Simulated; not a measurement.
How long does CCSD(T) take for C5H8S?

C5H8S (SMILES C#CCCCS) has 14 atoms, and is taken here as neutral and with spin multiplicity 1. A run at the CCSD(T)/def2-SVP level (128 basis functions) took 58 s, on 2 threads of an AMD EPYC (Zen 3).

Neighbour distances: C–S 1.84 Å, C–C 1.21 to 1.54 Å, S–H 1.35 Å, C–H 1.07 to 1.10 Å. Single points, computed with an electronic-structure code. Each run used 2 threads of an AMD EPYC (Zen 3).

Method   Basis                       Energy (hartree)  Correlation energy (hartree)  Wall time  Notes
MP2      def2-TZVPP (309 functions)  −592.54758        −1.00229                      32 s       10 frozen orbitals
CCSD(T)  def2-SVP (128 functions)    −592.10126        −0.90781                      58 s       10 frozen orbitals

No ratio is drawn from the two times, since the runs differ in settings.

Another geometry was used too. Neighbour distances: C–S 1.83 Å, C–C 1.20 to 1.53 Å, S–H 1.33 Å, C–H 1.05 to 1.09 Å. Single point, computed with an electronic-structure code. Settings: def2-SVP (128 functions); no search from other starts. r²SCAN-D4 took 5.7 s on 2 threads of an AMD EPYC (Zen 3). Result: energy −593.04718 hartree, HOMO–LUMO gap 6.01 eV.

The CCSD(T)/def2-SVP run was launched with:
    dft run input.yaml --threads 2 --pin off --max-ram 5220MiB --events-out events.jsonl --progress --plain --runs-dir runs

Times are wall-clock times, each measured once on a shared host, where other jobs can slow it. The times of the program are those of a development build of December 2026. Unless noted, its times include a search for a lower state from other starts. Results belong to these settings; their convergence is not shown here.
